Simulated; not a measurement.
# ScGa3N4: results and run times by method

The system is a periodic cell of composition ScGa3N4. A run at the HSE06 level (96 atoms, 1×1×1 k mesh) finished in 49 s, on one NVIDIA GB300 GPU and 8 threads of an Arm Neoverse V2. Every run below took under a minute.

Cell: 96 atoms, space group P1, edges of 9.760, 11.337 and 10.443 Å, angles of 90°, 12.04 Å³ per atom. Single point with forces, populations and analysis of states, computed with an electronic-structure code. Settings: plane waves to 420 eV with PAW; a 1×1×1 k mesh; no spin polarisation. HSE06 took 49 s on one NVIDIA GB300 GPU and 8 threads of an Arm Neoverse V2. Result: gap 3.68 eV, largest force 0.343 eV/Å.

Starting cell: 96 atoms, space group P1, edges of 9.930, 11.466 and 10.005 Å, angles of 90°, 11.87 Å³ per atom. Relaxation of the atoms and part of the cell, computed with an electronic-structure code. Further output: populations. Settings: plane waves to 420 eV with PAW; a 1×1×1 shifted k mesh; no spin polarisation. PBEsol took 15 s on one NVIDIA GB300 GPU and 8 threads of an Arm Neoverse V2. Result: relaxed volume 12.04 Å³/atom, gap 3.69 eV.

Each time is the wall time of a single run on a host shared with other jobs, which makes it rough. Other jobs may have used the GPU too. The program was a development build of December 2026, and later builds may differ in speed. Gaps are read on the k mesh, which can miss the band edges. Results belong to these settings; their convergence is not shown here.
